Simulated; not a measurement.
# CH2BO2: results and run times by method

CH2BO2 (SMILES [O-]B=CO) has 6 atoms, and is taken here with a charge of −1 and with spin multiplicity 1. A run at the r²SCAN-D4/def2-SVPD level (102 basis functions) finished in 3.3 s, on 1 thread of an Intel Xeon at 2.5 GHz (Skylake/Cascade Lake). Every run below took under ten seconds.

Neighbour distances include: C–O 1.47 Å, B–O 1.24 Å, B–C 1.44 Å, O–H 0.97 Å. Single points, computed with an electronic-structure code. Hardware for each run: 1 thread of an Intel Xeon at 2.5 GHz (Skylake/Cascade Lake).

| Method | Basis | Energy (hartree) | Wall time | Notes |
| --- | --- | --- | --- | --- |
| r²SCAN-D4 | def2-SVPD (102 functions) | −214.37596 | 3.3 s | no search from other starts |
| HF | STO-3G (22 functions) | −210.44463 | 0.31 s |  |

No cost ratio is given, since the runs differ in settings.

The r²SCAN-D4/def2-SVPD run was launched with `dft run input.yaml --threads 1 --pin off --max-ram 2610MiB --events-out events.jsonl --progress --plain --runs-dir runs`.

Times are wall-clock times, each measured once on a shared host, where other jobs can slow it. The times of the program are those of a development build of December 2026. Unless noted, its times include a search for a lower state from other starts. Results belong to these settings; their convergence is not shown here.
